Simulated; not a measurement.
# Sn5Ge3C8 at 2 levels of theory: results, times and hardware

The system is a periodic cell of composition Sn5Ge3C8. A run at the HSE06 level (64 atoms, 1×1×1 k mesh) took 20 s, on one NVIDIA GB300 GPU and 8 threads of an Arm Neoverse V2. Every run below took under a minute.

Cell: 64 atoms, space group P1, edges of 9.718 Å, angles of 90°, 14.34 Å³ per atom. Single point with forces, populations and analysis of states, run with an electronic-structure code. Settings: plane waves to 420 eV with PAW; a 1×1×1 k mesh; no spin polarisation. HSE06 took 20 s on one NVIDIA GB300 GPU and 8 threads of an Arm Neoverse V2. Result: largest force 0.184 eV/Å.

At one k point in this cell, the results of HSE06 may be off.

Starting cell: 64 atoms, space group P1, edges of 9.711 Å, angles of 90°, 14.31 Å³ per atom. Relaxation of the atoms and part of the cell, computed with an electronic-structure code. Further output: populations. Settings: plane waves to 420 eV with PAW; a 1×1×1 shifted k mesh; no spin polarisation; symmetry off. PBEsol took 7.8 s on one NVIDIA GB300 GPU and 8 threads of an Arm Neoverse V2. Result: relaxed volume 14.34 Å³/atom, gap 2.10 eV.

The HSE06 run was launched with `dft run in.yaml --threads 8 --pin off --max-ram 118750MiB --runs-dir r --events-out ev --progress --plain --backend cuda --devices 0,`.

Times are wall-clock times, each measured once on a host shared with other jobs, which makes it rough. Other jobs may have used the GPU too. The times of the program are those of a development build of December 2026. Gaps are read on the k mesh, which can miss the band edges. Results belong to these settings; their convergence is not shown here.
